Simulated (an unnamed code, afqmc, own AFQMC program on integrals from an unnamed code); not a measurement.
# ZrF: results and run times by method

ZrF has 2 atoms, and is taken here as neutral and with spin multiplicity 2. A run at the CCSDT(Q)/def2-SVP level (45 basis functions) took 54 s in the unnamed code, on 1 thread of an Arm Neoverse V1.

Neighbour distances: Zr–F 1.86 Å. Single points, computed with the unnamed code. Settings: core potential.

| Method | Basis | Energy (hartree) | Correlation energy (hartree) | Wall time | Hardware | Notes |
| --- | --- | --- | --- | --- | --- | --- |
| PBE | def2-SVP (45 functions) | −146.68487 | – | 21 s | 1 thread, Arm Neoverse V1 | unrestricted |
| B97M-V | def2-SVP (45 functions) | −146.73425 | – | 2.4 min | 1 thread, Arm Neoverse V1 | unrestricted |
| r²SCAN | def2-SVP (45 functions) | −146.74605 | – | 54 s | 1 thread, Arm Neoverse V1 | unrestricted |
| HF | def2-SVP (45 functions) | −145.87683 | – | 2.9 s | 1 thread, Arm Neoverse V1 | unrestricted |
| B3LYP | def2-SVP (45 functions) | −146.78612 | – | 8.0 s | 1 thread, Arm Neoverse V1 | unrestricted |
| HSE06 | def2-SVP (45 functions) | −146.65215 | – | 12 s | 1 thread, Arm Neoverse V1 | unrestricted |
| ωB97M-V | def2-SVP (45 functions) | −146.65950 | – | 23 s | 1 thread, Arm Neoverse V1 | unrestricted |
| B2PLYP | def2-SVP (45 functions) | −146.53637 | – | 12 s | 1 thread, Arm Neoverse V1 | 5 frozen orbitals; unrestricted |
| MP2 | def2-SVP (45 functions) | −146.11746 | −0.24063 | 3.8 s | 1 thread, Arm Neoverse V1 | 5 frozen orbitals; unrestricted |
| RPA@PBE | def2-SVP (45 functions) | −146.24495 | −0.40412 | 28 s | 1 thread, Arm Neoverse V1 | 5 frozen orbitals; unrestricted |
| CCSD(T) | def2-SVP (45 functions) | −146.13868 | −0.26994 | 9.5 s | 1 thread, Arm Neoverse V1 | 5 frozen orbitals; restricted open-shell |
| CCSD(T) | def2-TZVPP (87 functions) | −146.35902 | −0.34930 | 33 s | 1 × NVIDIA H100 + 2 threads, AMD EPYC 7R13 (Zen 3) | 5 frozen orbitals; restricted open-shell; also forces |
| CCSDT(Q) | def2-SVP (45 functions) | −146.14012 | −0.27137 | 54 s | 1 thread, Arm Neoverse V1 | 5 frozen orbitals; restricted open-shell |

No ratio to PBE/def2-SVP is drawn for the higher levels, because of different hardware or settings or searches for a lower state. ⟨S²⟩ of the unrestricted determinant reaches 1.42, against 0.75 for a pure spin state. CCSDT(Q)/def2-SVP lies 1.44 millihartree below CCSD(T)/def2-SVP.

Another geometry was used too. Neighbour distances: Zr–F 1.89 Å. Single point, computed with afqmc (an in-house AFQMC program). Settings: def2-SVP (45 functions); unrestricted; 11 correlated electrons; integrals made beforehand. AFQMC/CISD (phaseless, with the CISD trial state; statistical error 0.20 millihartree) result: energy −146.14146 hartree.

Neighbour distances at the start: Zr–F 1.85 Å. Geometry optimisations, run with the unnamed code. Settings: def2-TZVPP (87 functions); unrestricted; core potential. Hardware for each run: 2 threads of an Intel Xeon at 2.5 GHz (Skylake/Cascade Lake).

| Method | Energy (hartree) | Dipole (D) | Wall time | Notes |
| --- | --- | --- | --- | --- |
| PBE-D4 | −146.82336 | 1.78 | 78 s |  |
| r²SCAN-D4 | −146.88619 | 2.22 | 3.4 min |  |
| B3LYP-D4 | −146.92684 | 1.90 | 45 s |  |
| B2PLYP | −146.76860 | – | 1.7 min | 1 frozen orbital |

No ratio to PBE-D4 is drawn for r²SCAN-D4, B3LYP-D4 or B2PLYP, because of possibly different numbers of steps. ⟨S²⟩ of the unrestricted determinant reaches 1.43, against 0.75 for a pure spin state.

The CCSDT(Q)/def2-SVP run was launched with `dft run in.yaml --threads 1 --pin off --events-out ev --progress --plain --max-ram 2393MiB`.

Times are wall-clock times, each measured once on a shared host, where other jobs can slow it. Other jobs may have used the GPU too. The unnamed code was a development build of December 2026, and later builds may differ in speed. Unless noted, its times include a search for a lower state from other starts. The results hold for the settings shown, and need not be converged.
